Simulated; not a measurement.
CH5SiSn at 4 levels of theory: results, times and hardware

CH5SiSn (SMILES [CH3][Sn]=[SiH2]) has 8 atoms, and is taken here as neutral and with spin multiplicity 2. A run at the CCSD(T)/def2-SVP level (83 basis functions) needed 9.6 s, on 2 threads of an Intel Xeon 6975P-C (Granite Rapids). Every run below took under ten seconds.

Neighbour distances: Sn–Si 2.58 Å, Sn–C 2.23 Å, Si–H 1.50 Å, C–H 1.10 Å. Single points, computed with an electronic-structure code. Settings: unrestricted; core potential. Each run used 2 threads of an Intel Xeon 6975P-C (Granite Rapids).

Method   Basis                       Energy (hartree)  Correlation energy (hartree)  Dipole (D)  Wall time  Notes
PBE0     def2-TZVPD (181 functions)  −544.71083        –                             0.48        6.3 s      also forces
MP2      def2-TZVPP (193 functions)  −543.63969        −0.59935                      –           7.2 s      10 frozen orbitals
CCSD(T)  def2-SVP (83 functions)     −543.27582        −0.38872                      –           9.6 s      10 frozen orbitals

No ratio to PBE0/def2-TZVPD is drawn for MP2/def2-TZVPP or CCSD(T)/def2-SVP, since the runs differ in settings.

Another geometry was used too. Neighbour distances: Sn–Si 2.49 Å, Sn–C 2.26 Å, Si–H 1.47 Å, C–H 1.09 Å. Single point, run with an electronic-structure code. Settings: def2-SVP (83 functions); unrestricted; no search from other starts; core potential. r²SCAN-D4 took 1.4 s on 2 threads of an Intel Xeon 6975P-C (Granite Rapids). Result: energy −544.75015 hartree.

The CCSD(T)/def2-SVP run was launched with:
    dft run input.yaml --threads 2 --pin off --max-ram 4350MiB --events-out events.jsonl --progress --plain --runs-dir runs

Times are wall-clock times, each measured once on a host shared with other jobs, which makes it rough. The program was a development build of December 2026, and later builds may differ in speed. Unless noted, its times include a search for a lower state from other starts. Results belong to these settings; their convergence is not shown here.
